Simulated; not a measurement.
C8H20Cl2N2Ti: results and run times by method

C8H20Cl2N2Ti has 33 atoms, and is taken here as neutral and with spin multiplicity 3, which need not be its ground state. A run at the PBE0-D4/def2-SVP level (307 basis functions) finished in 80 s, on 4 threads of an Arm Neoverse V2. Every run below took under five minutes.

Neighbour distances include: Ti–Cl 2.24 to 2.26 Å, Ti–N 1.85 to 1.86 Å, Ti–C 2.73 to 2.75 Å, C–N 1.45 to 1.46 Å. Single points, computed with an electronic-structure code. Settings: def2-SVP (307 functions); unrestricted; no search from other starts. Each one ran with 4 threads of an Arm Neoverse V2.

Method     Energy (hartree)  Wall time  Notes
PBE-D4     −2194.53300       26 s       started from an earlier run
r²SCAN-D4  −2195.34749       60 s       started from an earlier run
PBE0-D4    −2194.68830       80 s

No ratio to PBE-D4 is drawn for r²SCAN-D4 or PBE0-D4, because of different settings or a start from an earlier run.

The PBE0-D4 run was launched with:
    dft run in.yaml --threads 4 --pin off --events-out ev --progress --plain --max-ram 6963MiB

Each time is the wall time of a single run on a host shared with other jobs, which makes it rough. The times of the program are those of a development build of December 2026. Results belong to these settings; their convergence is not shown here.
